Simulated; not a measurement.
# SnSe: results and run times by method

The system is a periodic cell of composition SnSe. A run at the HSE06 level (48 atoms, 1×1×1 shifted k mesh) needed 95 s, on one NVIDIA H100 GPU and 2 threads of an AMD EPYC 7R13 (Zen 3). Every run below took under five minutes.

Cell: 48 atoms, space group Pnma, edges of 11.812, 12.624 and 9.117 Å, angles of 90°, 28.32 Å³ per atom. Single points with forces and stress, run with an electronic-structure code. Settings: no spin polarisation. Each one ran with one NVIDIA H100 GPU and 2 threads of an AMD EPYC 7R13 (Zen 3).

| Method | Basis | k mesh | Gap (eV) | Pressure (GPa) | Largest force (eV/Å) | Wall time |
| --- | --- | --- | --- | --- | --- | --- |
| PBE | PAW (an earlier set), 420 eV | 2×2×2 shifted | 1.48 | 0.0 | 0.014 | 3.5 s |
| r²SCAN | PAW (an earlier set), 500 eV | 1×1×1 shifted | 1.77 | −1.1 | 0.253 | 4.9 s |
| HSE06 | PAW (an earlier set), 420 eV | 1×1×1 shifted | – | −1.6 | 0.233 | 95 s |

No ratio to PBE is drawn for r²SCAN or HSE06, since the runs differ in settings. At one k point in this cell, the results of HSE06 may be off.

Times are wall-clock times, each measured once on a shared host, where other jobs can slow it. Other jobs may have used the GPU too. The program was a development build of December 2026, and later builds may differ in speed. Gaps are read on the k mesh, which can miss the band edges. Results belong to these settings; their convergence is not shown here.
